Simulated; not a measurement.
# MgNi2Ga: results and run times by method

The system is a crystal of composition MgNi2Ga. A relaxation of cell and atoms at the r²SCAN level (4 atoms, 14×14×14 k mesh) needed 3.8 min, on 1 thread of an Arm Neoverse N1.

Starting cell: 4 atoms, space group Fm-3m, edges of 4.187 Å, angles of 60°, 12.98 Å³ per atom. Relaxations of cell and atoms, computed with an electronic-structure code. Settings: a 14×14×14 k mesh; no spin polarisation.

| Method | Basis | Relaxed volume (Å³/atom) | Gap (eV) | Wall time | Hardware |
| --- | --- | --- | --- | --- | --- |
| PBE | PAW, 420 eV | 13.01 | none | 40 s | 1 thread, Arm Neoverse V1 |
| r²SCAN | PAW, 500 eV | 12.51 | none | 3.8 min | 1 thread, Arm Neoverse N1 |

No ratio is drawn from the two times, since the runs differ in hardware and settings.

The r²SCAN run was launched with `dft run input.yaml --threads 1 --pin off --max-ram 2560MiB --backend cpu --events-out ev --progress --plain --runs-dir out`.

Times are wall-clock times, each measured once on a host shared with other jobs, which makes it rough. The program was a development build of December 2026, and later builds may differ in speed. Results belong to these settings; their convergence is not shown here.
